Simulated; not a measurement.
# How long does r²SCAN take for C6H9NO?

C6H9NO (SMILES NC1C=C(O)C=CC1) has 17 atoms, and is taken here as neutral and with spin multiplicity 1. A run at the r²SCAN-D4/def2-SVP level (157 basis functions) needed 6.3 s, on 2 threads of an Intel Xeon at 2.5 GHz (Skylake/Cascade Lake).

Neighbour distances include: C–O 1.36 Å, C–N 1.45 Å, C–C 1.33 to 1.54 Å, O–H 0.96 Å. Single points, computed with an electronic-structure code. Hardware for each run: 2 threads of an Intel Xeon at 2.5 GHz (Skylake/Cascade Lake).

| Method | Basis | Energy (hartree) | HOMO–LUMO gap (eV) | Wall time | Notes |
| --- | --- | --- | --- | --- | --- |
| r²SCAN-D4 | def2-SVP (157 functions) | −363.51626 | 3.52 | 6.3 s | no search from other starts |
| HF | STO-3G (49 functions) | −357.18971 | – | 1.1 s |  |

No ratio is drawn from the two times, since the runs differ in settings.

The r²SCAN-D4/def2-SVP run was launched with `dft run input.yaml --threads 2 --pin off --max-ram 5220MiB --events-out events.jsonl --progress --plain --runs-dir runs`.

Times are wall-clock times, each measured once on a host shared with other jobs, which makes it rough. The times of the program are those of a development build of December 2026. Unless noted, its times include a search for a lower state from other starts. The results hold for the settings shown, and need not be converged.
